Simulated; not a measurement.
# Timings for BSi2NH8S: r²SCAN, CCSD(T) and more

BSi2NH8S (SMILES BN([SiH3])[SiH2]S) has 13 atoms, and is taken here as neutral and with spin multiplicity 1. A run at the CCSD(T)/def2-SVP level (122 basis functions) finished in 9.3 s, on 2 threads of an Intel Xeon 6975P-C (Granite Rapids). Every run below took under ten seconds.

Neighbour distances include: Si–S 2.15 Å, Si–N 1.77 to 1.78 Å, B–N 1.42 Å, S–H 1.35 Å. Single points, computed with an electronic-structure code. Each one ran with 2 threads of an Intel Xeon 6975P-C (Granite Rapids).
- MP2 (def2-TZVPP, 300 functions; 17 frozen orbitals): 9.3 s; energy −1060.10317 hartree, correlation energy −0.74084 hartree
- CCSD(T) (def2-SVP, 122 functions; 17 frozen orbitals): 9.3 s; energy −1059.59715 hartree, correlation energy −0.67616 hartree

No cost ratio is given, since the runs differ in settings.

Another geometry was used too. Neighbour distances include: Si–S 2.15 Å, Si–N 1.75 to 1.77 Å, B–N 1.41 Å, S–H 1.32 Å. Single point, computed with an electronic-structure code. Settings: def2-SVP (122 functions); no search from other starts. r²SCAN-D4 took 2.5 s on 2 threads of an Intel Xeon 6975P-C (Granite Rapids). Result: energy −1061.17332 hartree, HOMO–LUMO gap 5.56 eV.

The CCSD(T)/def2-SVP run was launched with `dft run input.yaml --threads 2 --pin off --max-ram 5220MiB --events-out events.jsonl --progress --plain --runs-dir runs`.

Each time is the wall time of a single run on a shared host, where other jobs can slow it. The program was a development build of December 2026, and later builds may differ in speed. Unless noted, its times include a search for a lower state from other starts. Results belong to these settings; their convergence is not shown here.
